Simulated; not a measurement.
WH2Cl3F3: results and run times by method

WH2Cl3F3 has 9 atoms, and is taken here as neutral and with spin multiplicity 1. A geometry optimisation at the BHLYP-D4/def2-SVP level (138 basis functions) finished in 26 s, on 4 threads of an AMD EPYC 7B13 (Zen 3). Every run below took under a minute.

Neighbour distances at the start: W–Cl 2.27 to 2.35 Å, W–F 1.83 to 1.84 Å, H–H 0.71 Å. No bond of normal length joins WCl3F3 and H2, which come within 2.26 Å. Geometry optimisation, run with an electronic-structure code. Settings: def2-SVP (138 functions); core potential. BHLYP-D4 took 26 s on 4 threads of an AMD EPYC 7B13 (Zen 3). Result: energy −1747.70068 hartree, dipole 0.93 D.

Neighbour distances at the start: W–Cl 2.32 to 2.33 Å, W–F 1.87 to 1.88 Å, H–H 0.72 Å. No bond of normal length joins WCl3F3 and H2, which come within 2.12 Å. Geometry optimisation, computed with an electronic-structure code. Settings: def2-SVP (138 functions); core potential. BLYP-D4 took 57 s on 4 threads of an Arm Neoverse V2. Result: energy −1747.97689 hartree, dipole 0.78 D.

The BHLYP-D4 run was launched with:
    dft run input.yaml --threads 4 --pin off --max-ram 5120MiB --backend cpu --events-out ev --progress --plain --runs-dir out

Each time is the wall time of a single run on a host shared with other jobs, which makes it rough. The program was a development build of December 2026, and later builds may differ in speed. Unless noted, its times include a search for a lower state from other starts. The results hold for the settings shown, and need not be converged.
